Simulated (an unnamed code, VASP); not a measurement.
# Mn3B4 at 2 levels of theory: results, times and hardware

The system is a periodic cell of composition Mn3B4. A run at the r²SCAN level (14 atoms, 8×8×8 k mesh) needed 1.8 min in the unnamed code, on 1 thread of an Intel Xeon Gold 6455B (Sapphire Rapids).

Starting cell: 14 atoms, space group P1, edges of 2.980, 2.940 and 15.398 Å, angles of 90.9°, 90.3° and 119.4°, 8.39 Å³ per atom. Relaxation of cell and atoms, run with VASP 6.6.1. Further output: populations. Settings: plane waves to 520 eV with PAW (B, Mn_pv); a 9×9×2 k mesh; spin-polarised; symmetry off; PBE. Result: relaxed volume 8.29 Å³/atom, no gap, net moment 9.08 μB.

Another cell: 14 atoms, space group I-43d, edges of 5.251 Å, angles of 109.5°, 7.96 Å³ per atom. Single point with forces, stress and populations, computed with the unnamed code. Settings: plane waves to 500 eV with PAW; an 8×8×8 k mesh; spin-polarised. r²SCAN took 1.8 min on 1 thread of an Intel Xeon Gold 6455B (Sapphire Rapids). Result: no gap, pressure 6.5 GPa, largest force 0.020 eV/Å, net moment 9.85 μB.

The r²SCAN run was launched with `dft run input.yaml --threads 1 --pin off --max-ram 2560MiB --backend cpu --events-out ev --progress --plain --runs-dir out`.

Each time is the wall time of a single run on a shared host, where other jobs can slow it. The times of the unnamed code are those of a development build of December 2026. With spin, its times can include a search for a lower state. Some runs may not have reached the lowest state. The results hold for the settings shown, and need not be converged.
